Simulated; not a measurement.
The cost of calculations on Zn64Se63S

The system is a supercell of composition Zn64Se63S. A run at the HSE06 level (128 atoms, 1×1×1 k mesh) needed 70 s, on one NVIDIA H100 GPU and 4 threads of an AMD EPYC 7R13 (Zen 3), building on an earlier run. Every run below took under five minutes.

Cell: 128 atoms, edges of 16.023 Å, angles of 60°, 22.72 Å³ per atom. Single points with forces, computed with an electronic-structure code. Settings: no spin polarisation. Each run used one NVIDIA H100 GPU and 4 threads of an AMD EPYC 7R13 (Zen 3).

Method  Basis                         k mesh         Gap (eV)  Largest force (eV/Å)  Wall time  Notes
PBE     PAW (an earlier set), 420 eV  1×1×1          1.28      0.027                 9.1 s      started from an earlier run
r²SCAN  PAW (an earlier set), 500 eV  1×1×1 shifted  2.25      0.026                 13 s
HSE06   PAW (an earlier set), 420 eV  1×1×1          2.44      0.033                 70 s       started from an earlier run; also populations and analysis of states

No ratio to PBE is drawn for r²SCAN or HSE06, since the runs differ in settings. From PBE to HSE06 the gap goes from 1.28 to 2.44 eV.

Times are wall-clock times, each measured once on a shared host, where other jobs can slow it. Other jobs may have used the GPU too. The times of the program are those of a development build of December 2026. Gaps lie between the cell's highest filled and lowest empty level on the k mesh. The results hold for the settings shown, and need not be converged.
